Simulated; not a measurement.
# P5: results and run times by method

P5 has 5 atoms, and is taken here with a charge of +1 and with spin multiplicity 1. A run at the CCSD(T)/def2-TZVPP level (210 basis functions) took 29 s, on 4 threads of an Arm Neoverse V2, building on an earlier run. Every run below took under a minute.

Neighbour distances: P–P 1.91 to 2.59 Å. Single points, computed with an electronic-structure code. Settings: no search from other starts; started from an earlier run. Each one ran with 4 threads of an Arm Neoverse V2.
- LDA (def2-TZVP, 185 functions): 0.70 s; energy −1700.26562 hartree, HOMO–LUMO gap 1.97 eV
- PBE-D4 (def2-TZVP, 185 functions; also forces): 1.4 s; energy −1705.77230 hartree, HOMO–LUMO gap 1.99 eV
- r²SCAN-D4 (def2-TZVP, 185 functions): 2.8 s; energy −1706.39676 hartree, HOMO–LUMO gap 2.17 eV
- PBE0-D4 (def2-TZVP, 185 functions): 1.9 s; energy −1705.88420 hartree, HOMO–LUMO gap 3.45 eV
- PBE-QIDH (def2-TZVP, 185 functions; 25 frozen orbitals): 3.2 s; energy −1705.42689 hartree
- CCSD(T) (def2-TZVPP, 210 functions; 25 frozen orbitals): 29 s; energy −1704.22921 hartree, correlation energy −0.78900 hartree

No ratio to PBE-D4/def2-TZVP is drawn for the higher levels, since the runs differ in settings.

The CCSD(T)/def2-TZVPP run was launched with `dft run in.yaml --threads 4 --pin off --events-out ev --progress --plain --max-ram 8704MiB`.

Each time is the wall time of a single run on a shared host, where other jobs can slow it. The times of the program are those of a development build of December 2026. Results belong to these settings; their convergence is not shown here.
